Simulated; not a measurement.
# GeSi2NH3 at 2 levels of theory: results, times and hardware

GeSi2NH3 (SMILES [NH+]1=[SiH][GeH]=[Si-]1) has 7 atoms, and is taken here as neutral and with spin multiplicity 1. A run at the r²SCAN-D4/def2-SVP level (97 basis functions) needed 6.6 s, on 1 thread of an Arm Neoverse N1. Every run below took under ten seconds.

Neighbour distances include: Ge–Si 2.37 to 2.51 Å, Si–N 1.71 to 1.79 Å, Ge–H 1.63 Å, Si–H 1.48 Å. Single points, run with an electronic-structure code. Each run used 1 thread of an Arm Neoverse N1.

| Method | Basis | Energy (hartree) | HOMO–LUMO gap (eV) | Wall time | Notes |
| --- | --- | --- | --- | --- | --- |
| r²SCAN-D4 | def2-SVP (97 functions) | −2711.93549 | 1.91 | 6.6 s | no search from other starts |
| HF | STO-3G (44 functions) | −2678.35543 | – | 0.85 s |  |

No cost ratio is given, since the runs differ in settings.

The r²SCAN-D4/def2-SVP run was launched with `dft run input.yaml --threads 1 --pin off --max-ram 2610MiB --events-out events.jsonl --progress --plain --runs-dir runs`.

Each time is the wall time of a single run on a host shared with other jobs, which makes it rough. The program was a development build of December 2026, and later builds may differ in speed. Unless noted, its times include a search for a lower state from other starts. The results hold for the settings shown, and need not be converged.
